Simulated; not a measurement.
# The cost of calculations on CH5FN2OW

CH5FN2OW has 11 atoms, and is taken here with a charge of +1 and with spin multiplicity 2. A run at the PBE0-DH/def2-TZVPD level (279 basis functions) finished in 50 s, on 4 threads of an Arm Neoverse V1. Every run below took under five minutes.

Neighbour distances include: W–F 1.88 Å, W–O 1.71 Å, W–N 1.75 to 1.94 Å, C–N 1.42 Å. Single points, run with an electronic-structure code. Each one ran with 4 threads of an Arm Neoverse V1.
- CAM-B3LYP (ANO-RCC-VTZP, 324 functions; restricted open-shell): 2.8 min; energy −16472.17789 hartree
- PBE0-DH (def2-TZVPD, 279 functions; 5 frozen orbitals; unrestricted; density fitting; core potential; also forces): 50 s; energy −392.32276 hartree

No ratio is drawn from the two times, since the runs differ in settings.

The PBE0-DH/def2-TZVPD run was launched with `dft run in.yaml --threads 4 --pin off --events-out ev --progress --plain --max-ram 11315MiB`.

Each time is the wall time of a single run on a shared host, where other jobs can slow it. The times of the program are those of a development build of December 2026. Unless noted, its times include a search for a lower state from other starts. The results hold for the settings shown, and need not be converged.
